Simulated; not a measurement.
Timings for B2N2H4F4: LDA, CCSD(T) and more

B2N2H4F4 (SMILES F[B-]1(F)[NH2+][B-](F)(F)[NH2+]1) has 12 atoms, and is taken here as neutral and with spin multiplicity 1. A run at the CCSD(T)/def2-SVP level (132 basis functions) took 25 s, on 4 threads of an Arm Neoverse V2. Every run below took under a minute.

Neighbour distances: B–F 1.36 Å, B–N 1.60 Å, N–H 1.01 Å. Single points, run with an electronic-structure code. Each run used 4 threads of an Arm Neoverse V2.

Method     Basis                       Energy (hartree)  Correlation energy (hartree)  HOMO–LUMO gap (eV)  Dipole (D)  Wall time  Notes
LDA        def2-TZVPP (304 functions)  −557.63473        –                             7.69                –           1.4 s
BLYP-D4    def2-TZVPP (304 functions)  −561.52644        –                             7.46                –           2.5 s
B97M-V     def2-TZVPP (304 functions)  −561.46586        –                             8.35                –           9.5 s
r²SCAN-D4  def2-TZVPP (304 functions)  −561.35700        –                             8.76                0.01        6.0 s      also forces
HSE06-D4   def2-TZVPP (304 functions)  −561.01520        –                             9.42                –           4.1 s
LC-ωPBE    def2-TZVPP (304 functions)  −561.28844        –                             15.06               –           3.2 s
PBE0-D4    def2-TZVPP (304 functions)  −561.04039        –                             10.20               –           3.7 s
PBE-QIDH   def2-TZVPP (304 functions)  −560.97457        –                             –                   –           9.0 s      8 frozen orbitals
MP2        def2-TZVPP (304 functions)  −560.60610        −1.62916                      –                   –           5.5 s      8 frozen orbitals
RPA@PBE    def2-TZVPP (304 functions)  −561.35578        −2.46662                      –                   –           8.5 s      8 frozen orbitals
CCSD(T)    def2-SVP (132 functions)    −559.60830        −1.31152                      –                   –           25 s       8 frozen orbitals

With matching settings and hardware, PBE-QIDH/def2-TZVPP took about 6.2 times as long as LDA/def2-TZVPP, MP2/def2-TZVPP about 3.8 times and RPA@PBE/def2-TZVPP about 5.9 times. No ratio to LDA/def2-TZVPP is drawn for r²SCAN-D4/def2-TZVPP or CCSD(T)/def2-SVP, since the runs differ in settings.

The CCSD(T)/def2-SVP run was launched with:
    dft run in.yaml --threads 4 --pin off --events-out ev --progress --plain --max-ram 11315MiB

Times are wall-clock times, each measured once on a host shared with other jobs, which makes it rough. The times of the program are those of a development build of December 2026. Unless noted, its times include a search for a lower state from other starts. The results hold for the settings shown, and need not be converged.
